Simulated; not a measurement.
# The cost of calculations on CaSi2

CaSi2 has 3 atoms, and is taken here with a charge of +1 and with spin multiplicity 2. A run at the CCSD(T)/def2-TZVPP level (120 basis functions) finished in 8.0 s, on 4 threads of an Arm Neoverse V1, building on an earlier run. Every run below took under ten seconds.

Neighbour distances: Ca–Si 2.72 Å, Si–Si 2.17 Å. Single points, run with an electronic-structure code. Settings: unrestricted. Each run used 4 threads of an Arm Neoverse V1.

| Method | Basis | Energy (hartree) | Correlation energy (hartree) | Wall time | Notes |
| --- | --- | --- | --- | --- | --- |
| PBE-D4 | def2-TZVP (110 functions) | −1255.77836 | – | 1.8 s | no search from other starts; started from an earlier run |
| r²SCAN-D4 | def2-TZVP (110 functions) | −1256.19115 | – | 9.0 s | no search from other starts; started from an earlier run |
| PBE0-D4 | def2-TZVP (110 functions) | −1255.86394 | – | 6.5 s |  |
| CCSD(T) | def2-TZVPP (120 functions) | −1254.78985 | −0.43975 | 8.0 s | 15 frozen orbitals; no search from other starts; started from an earlier run |

No ratio to PBE-D4/def2-TZVP is drawn for r²SCAN-D4/def2-TZVP, PBE0-D4/def2-TZVP or CCSD(T)/def2-TZVPP, because of different settings or a start from an earlier run. ⟨S²⟩ of the unrestricted determinant reaches 1.64, against 0.75 for a pure spin state. The T1 diagnostic reaches 0.082, so coupled cluster is less dependable here than usual.

The CCSD(T)/def2-TZVPP run was launched with `dft run in.yaml --threads 4 --pin off --events-out ev --progress --plain --max-ram 3916MiB`.

Times are wall-clock times, each measured once on a shared host, where other jobs can slow it. The program was a development build of December 2026, and later builds may differ in speed. Unless noted, its times include a search for a lower state from other starts. Results belong to these settings; their convergence is not shown here.
